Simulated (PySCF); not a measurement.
How long does PBE0 take for N2H9O?

N2H9O has 12 atoms, and is taken here with a charge of +1 and with spin multiplicity 1. An NMR calculation at the PBE0/pcSseg-2 level (234 basis functions) took 14 s in PySCF, on 1 thread of an AMD EPYC 9R45 (Zen 5). Every run below took under a minute.

Neighbour distances: O–H 0.96 Å, N–H 1.02 to 1.10 Å. No bond of normal length joins H2O, NH4 and NH3, which come within 1.63 Å. NMR calculation with field gradients, run with PySCF 2.14.0 (with in-house routines). Settings: pcSseg-2 (234 functions); density fitting. PBE0 took 14 s on 1 thread of an AMD EPYC 9R45 (Zen 5). Result: mean H shielding 26.86 ppm, HOMO–LUMO gap 9.15 eV.

Neighbour distances: O–H 0.96 Å, N–H 1.02 to 1.10 Å. No bond of normal length joins H2O, NH4 and NH3, which come within 1.63 Å. TDDFT calculation with polarisability, computed with PySCF 2.14.0 (with in-house routines). Settings: def2-SVPD (135 functions); density fitting. CAM-B3LYP (6 singlets and 2 triplets) took 13 s on 1 thread of an Arm Neoverse V1. Result: lowest singlet excitation 8.15 eV, HOMO–LUMO gap 11.40 eV.

Times are wall-clock times, each measured once on a host shared with other jobs, which makes it rough. The results hold for the settings shown, and need not be converged.
